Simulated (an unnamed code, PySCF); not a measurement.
# The cost of calculations on C4H11PSi

C4H11PSi (SMILES P[SiH2]C1CCC1) has 17 atoms, and is taken here as neutral and with spin multiplicity 1. An NMR calculation at the PBE0/pcSseg-1 level (171 basis functions) finished in PySCF.

Neighbour distances include: Si–P 2.24 Å, Si–C 1.90 Å, C–C 1.53 to 1.54 Å, P–H 1.38 Å. Single points, run with the unnamed code. Hardware for each run: 4 threads of an Arm Neoverse V1.
- r²SCAN-D4 (def2-SVP, 147 functions; no search from other starts): 2.0 s; energy −789.39652 hartree
- HF (STO-3G, 49 functions): 0.20 s; energy −778.56046 hartree

No ratio is drawn from the two times, since the runs differ in settings.

Another geometry was used too. Neighbour distances include: Si–P 2.24 Å, Si–C 1.91 Å, C–C 1.53 to 1.54 Å, P–H 1.38 Å. NMR calculation, computed with PySCF 2.14.0 (with in-house routines). Settings: pcSseg-1 (171 functions); density fitting; PBE0. Result: mean C shielding 163.2 ppm, mean H shielding 29.32 ppm, HOMO–LUMO gap 7.73 eV.

The r²SCAN-D4/def2-SVP run was launched with `dft run input.yaml --threads 4 --pin off --max-ram 7830MiB --events-out events.jsonl --progress --plain --runs-dir runs`.

Times are wall-clock times, each measured once on a shared host, where other jobs can slow it. The unnamed code was a development build of December 2026, and later builds may differ in speed. Unless noted, its times include a search for a lower state from other starts. The results hold for the settings shown, and need not be converged.
